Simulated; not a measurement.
MnCl3: results and run times by method

The system is a crystal of composition MnCl3. A run at the HSE06 level (4 atoms, 4×4×4 k mesh) took 50 s, on 2 threads of an Arm Neoverse V2, building on an earlier run. Every run below took under a minute.

Cell: 4 atoms, space group Pm-3m, edges of 4.903 Å, angles of 90°, 29.47 Å³ per atom. Single points with forces, stress and populations, run with an electronic-structure code. Settings: plane waves to 420 eV with PAW. Each run used 2 threads of an Arm Neoverse V2.

Method  k mesh  Gap (eV)  Pressure (GPa)  Net moment (μB)  Wall time  Notes
PBE+U   6×6×6   none      −5.0            –                4.5 s      U = 3.9 eV on Mn; no spin polarisation
HSE06   4×4×4   none      −2.8            4.00             50 s       spin-polarised; started from an earlier run; also fields on a grid

No cost ratio is given, since the runs differ in settings.

The HSE06 run was launched with:
    dft run input.yaml --threads 2 --pin off --max-ram 2662MiB --backend cpu --events-out ev --progress --plain --runs-dir out

Each time is the wall time of a single run on a shared host, where other jobs can slow it. The times of the program are those of a development build of December 2026. With spin, its times can include a search for a lower state. Results belong to these settings; their convergence is not shown here.
